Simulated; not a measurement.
# ZrSiN4H10 at 10 levels of theory: results, times and hardware

ZrSiN4H10 has 16 atoms, and is taken here as neutral and with spin multiplicity 1. A run at the CCSD(T)/def2-TZVPP level finished in 11 s, on one NVIDIA H100 GPU and 2 threads of an AMD EPYC 7R13 (Zen 3). Every run below took under a minute.

Neighbour distances include: Zr–Si 3.34 Å, Zr–N 2.04 to 2.08 Å, Si–N 1.73 Å, Si–H 1.50 Å. Single points, computed with an electronic-structure code. Settings: def2-TZVPP; core potential.

| Method | Energy (hartree) | Dipole (D) | Wall time | Hardware | Notes |
| --- | --- | --- | --- | --- | --- |
| LDA | −558.74738 | 1.37 | 5.5 s | 8 threads, Intel Xeon at 2.5 GHz (Skylake/Cascade Lake) | also forces |
| PBE-D4 | −561.46787 | 1.41 | 6.7 s | 8 threads, Intel Xeon at 2.5 GHz (Skylake/Cascade Lake) | also forces |
| B97M-V | −561.76699 | 1.55 | 18 s | 8 threads, Intel Xeon at 2.5 GHz (Skylake/Cascade Lake) | also forces |
| r²SCAN-D4 | −561.74600 | 1.41 | 10 s | 8 threads, Intel Xeon at 2.5 GHz (Skylake/Cascade Lake) | also forces |
| B3LYP-D4 | −561.94009 | 1.34 | 12 s | 8 threads, Intel Xeon at 2.5 GHz (Skylake/Cascade Lake) | also forces |
| PBE0-D4 | −561.48023 | 1.36 | 11 s | 8 threads, Intel Xeon at 2.5 GHz (Skylake/Cascade Lake) | also forces |
| ωB97M-V | −561.66289 | 1.35 | 22 s | 8 threads, Intel Xeon at 2.5 GHz (Skylake/Cascade Lake) | also forces |
| PBE-QIDH | −561.29894 | – | 14 s | 8 threads, Intel Xeon at 2.5 GHz (Skylake/Cascade Lake) |  |
| MP2 | −560.73297 | – | 13 s | 8 threads, Intel Xeon at 2.5 GHz (Skylake/Cascade Lake) |  |
| CCSD(T) | −560.83224 | – | 11 s | 1 × NVIDIA H100 + 2 threads, AMD EPYC 7R13 (Zen 3) |  |

At the same numerical settings on the same kind of machine, r²SCAN-D4 took about 1.5 times as long as PBE-D4, and ωB97M-V about 3.3 times. No ratio to PBE-D4 is drawn for PBE-QIDH, MP2 or CCSD(T), since the runs differ in hardware or settings.

The MP2 run was launched with `dft run input.yaml --threads 8 --pin off --max-ram 18432MiB --backend cpu --events-out ev --progress --plain --runs-dir out`.

Each time is the wall time of a single run on a host shared with other jobs, which makes it rough. Other jobs may have used the GPU too. The program was a development build of December 2026, and later builds may differ in speed. Unless noted, its times include a search for a lower state from other starts. Results belong to these settings; their convergence is not shown here.
